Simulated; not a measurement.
# What PBE and r²SCAN cost for Ti3Pb

The system is a crystal of composition Ti3Pb. A relaxation of cell and atoms at the r²SCAN level (8 atoms, 6×6×8 k mesh) finished in 2.8 min, on 1 thread of an Arm Neoverse V1. Every run below took under five minutes.

Starting cell: 8 atoms, space group P6_3/mmc, edges of 5.955, 5.955 and 4.806 Å, angles of 90°, 90° and 120°, 18.45 Å³ per atom. Relaxations of cell and atoms, run with an electronic-structure code. Settings: no spin polarisation. Each run used 1 thread of an Arm Neoverse V1.

| Method | Basis | k mesh | Relaxed volume (Å³/atom) | Gap (eV) | Wall time | Notes |
| --- | --- | --- | --- | --- | --- | --- |
| PBE | PAW, 420 eV | 9×9×8 | 18.70 | none | 3.7 min | also fields on a grid |
| r²SCAN | PAW, 500 eV | 6×6×8 | 18.41 | none | 2.8 min |  |

No ratio is drawn from the two times, since the runs differ in settings.

The r²SCAN run was launched with `dft run input.yaml --threads 1 --pin off --max-ram 2560MiB --backend cpu --events-out ev --progress --plain --runs-dir out`.

Each time is the wall time of a single run on a host shared with other jobs, which makes it rough. The times of the program are those of a development build of December 2026. The results hold for the settings shown, and need not be converged.
